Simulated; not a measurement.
# Timings for HfNH2ClF2: BLYP and LC-ωPBE

HfNH2ClF2 has 7 atoms, and is taken here with a charge of −1 and with spin multiplicity 2. A run at the LC-ωPBE/def2-mTZVPP level (145 basis functions) needed 9.0 s, on 4 threads of an Arm Neoverse V2. Every run below took under ten seconds.

Neighbour distances: Hf–Cl 2.36 Å, Hf–F 1.90 Å, Hf–N 2.01 Å, N–H 1.01 Å. Single points, computed with an electronic-structure code. Settings: core potential. Each run used 4 threads of an Arm Neoverse V2.
- BLYP-D4 (def2-TZVP, 182 functions; restricted open-shell; also forces): 9.5 s; energy −764.23324 hartree
- LC-ωPBE (def2-mTZVPP, 145 functions; unrestricted; density fitting): 9.0 s; energy −763.97880 hartree

No ratio is drawn from the two times, since the runs differ in settings.

The LC-ωPBE/def2-mTZVPP run was launched with `dft run in.yaml --threads 4 --pin off --events-out ev --progress --plain --max-ram 10444MiB`.

Times are wall-clock times, each measured once on a host shared with other jobs, which makes it rough. The times of the program are those of a development build of December 2026. Unless noted, its times include a search for a lower state from other starts. Results belong to these settings; their convergence is not shown here.
